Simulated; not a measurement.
# How long does r²SCAN take for BNH5O?

BNH5O (SMILES [BH2-]1[NH2+][OH+]1) has 8 atoms, and is taken here with a charge of +1 and with spin multiplicity 1. A run at the r²SCAN-D4/def2-SVP level (67 basis functions) took 0.80 s, on 2 threads of an Arm Neoverse V2.

Neighbour distances include: N–O 1.40 Å, B–O 1.54 Å, B–N 1.52 Å, O–H 0.98 Å. Single points, computed with an electronic-structure code. Each run used 2 threads of an Arm Neoverse V2.

| Method | Basis | Energy (hartree) | Wall time | Notes |
| --- | --- | --- | --- | --- |
| r²SCAN-D4 | def2-SVP (67 functions) | −157.26661 | 0.80 s | no search from other starts |
| HF | STO-3G (20 functions) | −154.62595 | 0.06 s |  |

No ratio is drawn from the two times, since the runs differ in settings.

The r²SCAN-D4/def2-SVP run was launched with `dft run input.yaml --threads 2 --pin off --max-ram 4350MiB --events-out events.jsonl --progress --plain --runs-dir runs`.

Each time is the wall time of a single run on a shared host, where other jobs can slow it. The program was a development build of December 2026, and later builds may differ in speed. Unless noted, its times include a search for a lower state from other starts. The results hold for the settings shown, and need not be converged.
